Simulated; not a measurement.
# What PBEsol and r²SCAN cost for Bi2N4Te

The system is a crystal of composition Bi2N4Te. A relaxation of cell and atoms at the r²SCAN+rVV10 level (7 atoms, 6×6×6 k mesh) took 61 s, on 4 threads of an Arm Neoverse V2. Every run below took under five minutes.

Starting cell: 7 atoms, space group I-4, edges of 6.609 Å, angles of 134.8°, 134.8° and 65.8°, 20.44 Å³ per atom. Relaxation of cell and atoms, run with an electronic-structure code. Further output: fields on a grid. Settings: plane waves to 500 eV with PAW; a 6×6×6 k mesh; no spin polarisation. r²SCAN+rVV10 took 61 s on 4 threads of an Arm Neoverse V2. Result: relaxed volume 20.31 Å³/atom, no gap.

Starting cell: 7 atoms, space group I-4, edges of 6.223 Å, angles of 131°, 131° and 71.8°, 19.19 Å³ per atom. Relaxation of cell and atoms, computed with an electronic-structure code. Settings: plane waves to 420 eV with PAW; a 6×6×6 k mesh; no spin polarisation. PBEsol took 58 s on 4 threads of an Arm Neoverse V2. Result: relaxed volume 20.44 Å³/atom, no gap.

The r²SCAN+rVV10 run was launched with `dft run input.yaml --threads 4 --pin off --max-ram 4608MiB --backend cpu --events-out ev --progress --plain --runs-dir out`.

Each time is the wall time of a single run on a shared host, where other jobs can slow it. The program was a development build of December 2026, and later builds may differ in speed. The results hold for the settings shown, and need not be converged.
